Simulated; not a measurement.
Cu4S2: results and run times by method

Cu4S2 has 6 atoms, and is taken here with a charge of +1 and with spin multiplicity 2. A run at the PBE0-D4/def2-TZVP level (254 basis functions) took 36 s, on 4 threads of an Arm Neoverse V2.

Neighbour distances: Cu–Cu 2.30 to 2.51 Å, Cu–S 2.15 to 2.32 Å. Single points, computed with an electronic-structure code. Settings: unrestricted; no search from other starts. Each run used 4 threads of an Arm Neoverse V2.

Method   Basis                        Energy (hartree)  Wall time  Notes
LDA      aug-cc-pVDZ (290 functions)  −7344.84536       13 s
PBE-D4   def2-TZVP (254 functions)    −7357.15071       14 s       started from an earlier run
PBE0-D4  def2-TZVP (254 functions)    −7357.16257       36 s

No ratio to PBE-D4/def2-TZVP is drawn for PBE0-D4/def2-TZVP, since the runs differ in settings.

The PBE0-D4/def2-TZVP run was launched with:
    dft run in.yaml --threads 4 --pin off --events-out ev --progress --plain --max-ram 4787MiB

Each time is the wall time of a single run on a host shared with other jobs, which makes it rough. The times of the program are those of a development build of December 2026. The results hold for the settings shown, and need not be converged.
